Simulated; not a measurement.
# Be4Te4: results and run times by method

Be4Te4 has 8 atoms, and is taken here as neutral and with spin multiplicity 1. A geometry optimisation at the PBE0-D4/def2-SVP level (140 basis functions) took 21 s, on 4 threads of an Arm Neoverse V1. Every run below took under a minute.

Neighbour distances at the start: Be–Te 2.42 to 2.43 Å, Be–Be 2.29 to 2.30 Å. Geometry optimisations, run with an electronic-structure code. Settings: def2-SVP (140 functions); no search from other starts; core potential.
- PBE-D4: 7.0 s on 4 threads of an Arm Neoverse V2; energy −1131.20342 hartree, HOMO–LUMO gap 1.85 eV
- PBE0-D4: 21 s on 4 threads of an Arm Neoverse V1; energy −1131.30362 hartree, HOMO–LUMO gap 3.48 eV

No cost ratio is given, since the runs differ in hardware.

The PBE0-D4 run was launched with `dft run in.yaml --threads 4 --pin off --events-out ev --progress --plain --max-ram 4787MiB`.

Each time is the wall time of a single run on a host shared with other jobs, which makes it rough. The program was a development build of December 2026, and later builds may differ in speed. Results belong to these settings; their convergence is not shown here.
